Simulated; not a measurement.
# C3H7BSi at 11 levels of theory: results, times and hardware

C3H7BSi has 12 atoms, and is taken here as neutral and with spin multiplicity 1. A run at the CCSD(T)/def2-TZVPP level (264 basis functions) took 2.1 min, on 4 threads of an Arm Neoverse V1. Every run below took under five minutes.

Neighbour distances include: Si–C 1.90 to 1.92 Å, B–Si 2.13 Å, C–C 1.43 Å, B–C 1.36 to 1.55 Å. Single points, computed with an electronic-structure code. Each one ran with 4 threads of an Arm Neoverse V1.

| Method | Basis | Energy (hartree) | Correlation energy (hartree) | HOMO–LUMO gap (eV) | Dipole (D) | Wall time | Notes |
| --- | --- | --- | --- | --- | --- | --- | --- |
| LDA | def2-TZVPP (264 functions) | −430.31255 | – | 3.92 | – | 1.2 s |  |
| revPBE-D4 | def2-TZVPP (264 functions) | −432.80163 | – | 4.01 | – | 2.1 s |  |
| B97M-V | def2-TZVPP (264 functions) | −432.82210 | – | 4.39 | – | 9.5 s |  |
| r²SCAN-D4 | def2-TZVPP (264 functions) | −432.75941 | – | 4.36 | 0.81 | 5.0 s | also forces |
| HSE06-D4 | def2-TZVPP (264 functions) | −432.55980 | – | 5.17 | – | 3.2 s |  |
| PBE0-D4 | def2-TZVPP (264 functions) | −432.57606 | – | 5.95 | – | 2.9 s |  |
| ωB97X-V | def2-TZVPP (264 functions) | −432.78294 | – | 10.24 | – | 8.0 s |  |
| B2PLYP | def2-TZVPP (264 functions) | −432.61021 | – | – | – | 6.0 s | 9 frozen orbitals |
| MP2 | def2-QZVPP (508 functions) | −432.06930 | −0.77272 | – | – | 23 s | 9 frozen orbitals |
| RPA@PBE | def2-TZVPP (264 functions) | −432.46625 | −1.23469 | – | – | 4.9 s | 9 frozen orbitals |
| CCSD(T) | def2-TZVPP (264 functions) | −432.08770 | −0.80650 | – | – | 2.1 min | 9 frozen orbitals |

With matching settings and hardware, B2PLYP/def2-TZVPP took about 4.8 times as long as LDA/def2-TZVPP, RPA@PBE/def2-TZVPP about 3.9 times and CCSD(T)/def2-TZVPP about 100 times. No ratio to LDA/def2-TZVPP is drawn for r²SCAN-D4/def2-TZVPP or MP2/def2-QZVPP, since the runs differ in settings.

The CCSD(T)/def2-TZVPP run was launched with `dft run in.yaml --threads 4 --pin off --events-out ev --progress --plain --max-ram 10444MiB`.

Each time is the wall time of a single run on a shared host, where other jobs can slow it. The times of the program are those of a development build of December 2026. Unless noted, its times include a search for a lower state from other starts. Results belong to these settings; their convergence is not shown here.
